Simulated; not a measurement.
# Timings for VMoS3: PBE and r²SCAN

The system is a crystal of composition VMoS3. A run at the r²SCAN level (10 atoms, 6×6×6 k mesh) needed 5.7 min, on 1 thread of an Intel Xeon Platinum 8259CL (Cascade Lake). Every run below took under ten minutes.

Cell: 10 atoms, space group R-3, edges of 6.748 Å, angles of 49.8°, 16.51 Å³ per atom. Single points with forces, stress and populations, run with an electronic-structure code. Settings: a 6×6×6 k mesh; spin-polarised. Each one ran with 1 thread of an Intel Xeon Platinum 8259CL (Cascade Lake).

| Method | Basis | Gap (eV) | Pressure (GPa) | Largest force (eV/Å) | Net moment (μB) | Wall time | Notes |
| --- | --- | --- | --- | --- | --- | --- | --- |
| PBE | PAW, 420 eV | none | 0.0 | 0.007 | 1.35 | 6.9 min | also bands on a path, DOS and Bader charges |
| r²SCAN | PAW, 500 eV | none | 2.7 | 0.295 | 2.70 | 5.7 min |  |

No cost ratio is given, since the runs differ in settings.

The r²SCAN run was launched with `dft run input.yaml --threads 1 --pin off --max-ram 2560MiB --backend cpu --events-out ev --progress --plain --runs-dir out`.

Times are wall-clock times, each measured once on a host shared with other jobs, which makes it rough. The times of the program are those of a development build of December 2026. With spin, its times can include a search for a lower state. Some runs may not have reached the lowest state. The results hold for the settings shown, and need not be converged.
